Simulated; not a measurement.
# CH6ClMgN at 12 levels of theory: results, times and hardware

CH6ClMgN has 10 atoms, and is taken here as neutral and with spin multiplicity 1. A run at the CCSD(T)/def2-TZVPP level (220 basis functions) finished in 40 s, on 4 threads of an Intel Xeon 6975P-C (Granite Rapids).

Neighbour distances include: Mg–Cl 2.24 Å, Mg–N 2.18 Å, Mg–C 2.09 Å, N–H 1.01 to 1.02 Å. The geometry need not be a minimum. Single points, computed with an electronic-structure code. Hardware for each run: 4 threads of an Intel Xeon 6975P-C (Granite Rapids).

| Method | Basis | Energy (hartree) | Correlation energy (hartree) | HOMO–LUMO gap (eV) | Wall time | Notes |
| --- | --- | --- | --- | --- | --- | --- |
| BLYP-D4 | def2-TZVPP (220 functions) | −756.87199 | – | – | 1.2 s |  |
| PBE-D4 | def2-TZVPP (220 functions) | −756.46626 | – | – | 0.90 s |  |
| B97M-V | def2-TZVPP (220 functions) | −756.73794 | – | – | 3.3 s |  |
| r²SCAN-D4 | def2-TZVPP (220 functions) | −756.79551 | – | – | 1.9 s |  |
| HF | STO-3G (34 functions) | −746.48201 | – | – | 0.15 s |  |
| B3LYP-D4 | def2-TZVPP (220 functions) | −756.96333 | – | – | 1.2 s |  |
| PBE0-D4 | def2-TZVPP (220 functions) | −756.53731 | – | 6.01 | 1.4 s |  |
| ωB97M-V | def2-TZVPP (220 functions) | −756.81827 | – | – | 4.2 s |  |
| PBE-QIDH | def2-TZVPP (220 functions) | −756.40681 | – | – | 3.8 s | 8 frozen orbitals |
| MP2 | def2-QZVPP (427 functions) | −756.00635 | −0.89897 | – | 10 s | 8 frozen orbitals |
| RPA@PBE | def2-TZVPP (220 functions) | −756.36481 | −1.31932 | – | 4.3 s | 8 frozen orbitals |
| CCSD(T) | def2-TZVPP (220 functions) | −755.96600 | −0.88529 | – | 40 s | 8 frozen orbitals |

With matching settings and hardware, PBE-QIDH/def2-TZVPP took about 3.0 times as long as BLYP-D4/def2-TZVPP, RPA@PBE/def2-TZVPP about 3.4 times and CCSD(T)/def2-TZVPP about 32 times. No ratio to BLYP-D4/def2-TZVPP is drawn for MP2/def2-QZVPP, since the runs differ in settings.

The CCSD(T)/def2-TZVPP run was launched with `dft run in.yaml --threads 4 --pin off --events-out ev --progress --plain --max-ram 9574MiB`.

Times are wall-clock times, each measured once on a host shared with other jobs, which makes it rough. The program was a development build of December 2026, and later builds may differ in speed. Unless noted, its times include a search for a lower state from other starts. The results hold for the settings shown, and need not be converged.
